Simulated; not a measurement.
Timings for Mg3Se3: PBE, PBE0 and more

Mg3Se3 has 6 atoms, and is taken here with a charge of +1 and with spin multiplicity 2. A run at the PBE0-D4/def2-TZVP level (240 basis functions) finished in 17 s, on 4 threads of an Arm Neoverse V2. Every run below took under a minute.

Neighbour distances: Mg–Se 2.43 Å, Mg–Mg 3.28 Å. Single points, computed with an electronic-structure code. Settings: def2-TZVP (240 functions); unrestricted; no search from other starts. Each one ran with 4 threads of an Arm Neoverse V2.

Method     Energy (hartree)  Wall time  Notes
PBE-D4     −7803.47340       7.0 s      started from an earlier run
r²SCAN-D4  −7804.81161       16 s       started from an earlier run
PBE0-D4    −7803.74872       17 s

No ratio to PBE-D4 is drawn for r²SCAN-D4 or PBE0-D4, because of different settings or a start from an earlier run.

The PBE0-D4 run was launched with:
    dft run in.yaml --threads 4 --pin off --events-out ev --progress --plain --max-ram 4787MiB

Times are wall-clock times, each measured once on a host shared with other jobs, which makes it rough. The times of the program are those of a development build of December 2026. Results belong to these settings; their convergence is not shown here.
